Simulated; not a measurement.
# C4H2ClF3N2 at 3 levels of theory: results, times and hardware

C4H2ClF3N2 (SMILES FC(F)(F)c1n[nH]cc1Cl) has 12 atoms, and is taken here as neutral and with spin multiplicity 1. A run at the CCSD(T)/def2-SVP level (154 basis functions) took 3.3 min, on 2 threads of an Intel Xeon at 2.5 GHz (Skylake/Cascade Lake). Every run below took under five minutes.

Neighbour distances include: C–Cl 1.72 Å, C–F 1.33 to 1.34 Å, N–N 1.33 Å, C–N 1.33 to 1.36 Å. Single points, computed with an electronic-structure code. Each one ran with 2 threads of an Intel Xeon at 2.5 GHz (Skylake/Cascade Lake).
- MP2 (def2-TZVPP, 349 functions; 14 frozen orbitals): 77 s; energy −1021.51868 hartree, correlation energy −1.95540 hartree
- CCSD(T) (def2-SVP, 154 functions; 14 frozen orbitals): 3.3 min; energy −1020.34092 hartree, correlation energy −1.60685 hartree

No ratio is drawn from the two times, since the runs differ in settings.

Another geometry was used too. Neighbour distances include: C–Cl 1.70 Å, C–F 1.33 to 1.35 Å, N–N 1.32 Å, C–N 1.32 to 1.35 Å. Single point, computed with an electronic-structure code. Settings: def2-SVP (154 functions); no search from other starts. r²SCAN-D4 took 8.1 s on 2 threads of an Intel Xeon at 2.5 GHz (Skylake/Cascade Lake). Result: energy −1021.98665 hartree, HOMO–LUMO gap 5.40 eV.

The CCSD(T)/def2-SVP run was launched with `dft run input.yaml --threads 2 --pin off --max-ram 5220MiB --events-out events.jsonl --progress --plain --runs-dir runs`.

Each time is the wall time of a single run on a host shared with other jobs, which makes it rough. The program was a development build of December 2026, and later builds may differ in speed. Unless noted, its times include a search for a lower state from other starts. The results hold for the settings shown, and need not be converged.
